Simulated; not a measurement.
The cost of calculations on Li31ScF32

The system is a supercell of composition Li31ScF32 with a charge of +1 per cell. A run at the HSE06 level (64 atoms, 1×1×1 shifted k mesh) needed 5.1 min, on 7 threads of an Arm Neoverse V2. Every run below took under ten minutes.

Cell: 64 atoms, edges of 8.015 Å, angles of 90°, 8.05 Å³ per atom. Single point with forces, populations and analysis of states, run with an electronic-structure code. Settings: plane waves to 420 eV with PAW; a 1×1×1 shifted k mesh; spin-polarised; symmetry off. HSE06 took 5.1 min on 7 threads of an Arm Neoverse V2. Result: gap 2.78 eV, largest force 0.148 eV/Å, net moment 1.00 μB.

Starting cell: 64 atoms, edges of 8.015 Å, angles of 90°, 8.05 Å³ per atom. Its atoms' positions may differ from those above. Relaxation of the atoms, run with an electronic-structure code. Further output: populations. Settings: plane waves to 420 eV with PAW; a 1×1×1 shifted k mesh; spin-polarised; symmetry off. PBEsol took 2.3 min on 7 threads of an Arm Neoverse V2. Result: gap 0.34 eV, net moment 1.00 μB.

The HSE06 run was launched with:
    dft run in.yaml --threads 7 --pin off --max-ram 13300MiB --runs-dir r --events-out ev --progress --plain

Each time is the wall time of a single run on a shared host, where other jobs can slow it. The times of the program are those of a development build of December 2026. With spin, its times can include a search for a lower state. Gaps lie between the cell's highest filled and lowest empty level on the k mesh. The 1×1×1 mesh is coarse, and a denser one would cost more. Results belong to these settings; their convergence is not shown here.
